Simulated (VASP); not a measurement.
# The cost of calculations on BaZr2O3

The system is a crystal of composition BaZr2O3. A run at the r²SCAN level (6 atoms, 8×8×8 k mesh) finished in 30 min in VASP, with 1 MPI rank on an Intel Xeon.

Cell: 6 atoms, space group Cmmm, edges of 6.816, 6.816 and 3.709 Å, angles of 90°, 90° and 142.9°, 17.30 Å³ per atom. Single points with forces and stress, run with VASP 6.6.1. Settings: an 8×8×8 k mesh; no spin polarisation. Each run used 1 MPI rank on an Intel Xeon.

| Method | Basis | Gap (eV) | Pressure (GPa) | Largest force (eV/Å) | Wall time | Notes |
| --- | --- | --- | --- | --- | --- | --- |
| PBE | PAW (Ba_sv, O, Zr_sv), 600 eV | none | 0.7 | 0.030 | 7.8 min |  |
| r²SCAN | PAW (Ba_sv, O, Zr_sv), 660 eV | none | −0.7 | 0.155 | 30 min | also fields on a grid |

No ratio is drawn from the two times, since the runs differ in settings. The time of r²SCAN includes a first step with PBE, which took 9.0 min.

Each step of the r²SCAN run was launched with `mpirun -np 1 vasp_std > vasp.out`.

Times are wall-clock times, each measured once on a shared host, where other jobs can slow it. Results belong to these settings; their convergence is not shown here.
